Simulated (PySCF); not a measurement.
# C5H7FO2S: results and run times by method

C5H7FO2S (SMILES C=CC=CS(=O)(=O)CF) has 16 atoms, and is taken here as neutral and with spin multiplicity 1. An NMR calculation at the PBE0/pcSseg-1 level (195 basis functions) needed 28 s in PySCF, on 1 thread of an Intel Xeon 6975P-C (Granite Rapids). Every run below took under a minute.

Neighbour distances include: S–O 1.43 to 1.44 Å, C–S 1.78 to 1.86 Å, C–F 1.36 Å, C–C 1.33 to 1.44 Å. NMR calculations, run with PySCF 2.14.0 (with in-house routines). Settings: density fitting. Each run used 1 thread of an Intel Xeon 6975P-C (Granite Rapids).
- BLYP (pcseg-1, 165 functions): 19 s; mean C shielding 57.8 ppm, mean H shielding 25.87 ppm, HOMO–LUMO gap 3.81 eV
- PBE0 (pcSseg-1, 195 functions; also field gradients): 28 s; mean C shielding 51.8 ppm, mean H shielding 25.52 ppm, HOMO–LUMO gap 5.77 eV

No ratio is drawn from the two times, since the runs differ in settings.

Each time is the wall time of a single run on a shared host, where other jobs can slow it. The results hold for the settings shown, and need not be converged.
